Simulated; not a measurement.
InGaNH5O at 2 levels of theory: results, times and hardware

InGaNH5O has 9 atoms, and is taken here with a charge of −1 and with spin multiplicity 2. A run at the CAM-B3LYP-D3(BJ)-ATM/ANO-RCC-VTZP level (241 basis functions) needed 7.8 min, on 4 threads of an Intel Xeon Platinum 8259CL (Cascade Lake). Every run below took under ten minutes.

Neighbour distances include: In–Ga 2.72 Å, In–O 2.25 Å, Ga–N 2.00 Å, In–H 1.62 Å. The geometry need not be a minimum. Single point with forces, computed with an electronic-structure code. Settings: def2-mTZVPP (145 functions); restricted open-shell; core potential. r²SCAN0 took 2.7 min on 4 threads of an Arm Neoverse N1. Result: energy −2247.89178 hartree.

Another geometry was used too. Neighbour distances include: In–Ga 2.52 Å, In–O 1.92 Å, Ga–N 1.75 Å, In–H 1.66 Å. The geometry need not be a minimum. Single point with forces, run with an electronic-structure code. Settings: ANO-RCC-VTZP (241 functions); unrestricted. CAM-B3LYP-D3(BJ)-ATM took 7.8 min on 4 threads of an Intel Xeon Platinum 8259CL (Cascade Lake). Result: energy −7958.39901 hartree.

The CAM-B3LYP-D3(BJ)-ATM/ANO-RCC-VTZP run was launched with:
    dft run in.yaml --threads 4 --pin off --events-out ev --progress --plain --max-ram 10444MiB

Each time is the wall time of a single run on a host shared with other jobs, which makes it rough. The times of the program are those of a development build of December 2026. Unless noted, its times include a search for a lower state from other starts. Results belong to these settings; their convergence is not shown here.
